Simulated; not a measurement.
How long does r²SCAN take for C4H10OSi?

C4H10OSi (SMILES C=CC(C)O[SiH3]) has 16 atoms, and is taken here as neutral and with spin multiplicity 1. A run at the r²SCAN-D4/def2-SVP level (138 basis functions) needed 3.3 s, on 4 threads of an Arm Neoverse N1. Every run below took under ten seconds.

Neighbour distances include: Si–O 1.62 Å, C–O 1.41 Å, C–C 1.32 to 1.53 Å, Si–H 1.45 to 1.47 Å. Single points, run with an electronic-structure code. Each run used 4 threads of an Arm Neoverse N1.

Method     Basis                     Energy (hartree)  Wall time  Notes
r²SCAN-D4  def2-SVP (138 functions)  −522.72051        3.3 s      no search from other starts
HF         STO-3G (44 functions)     −514.85964        0.26 s

No cost ratio is given, since the runs differ in settings.

The r²SCAN-D4/def2-SVP run was launched with:
    dft run input.yaml --threads 4 --pin off --max-ram 7830MiB --events-out events.jsonl --progress --plain --runs-dir runs

Times are wall-clock times, each measured once on a shared host, where other jobs can slow it. The program was a development build of December 2026, and later builds may differ in speed. Unless noted, its times include a search for a lower state from other starts. The results hold for the settings shown, and need not be converged.
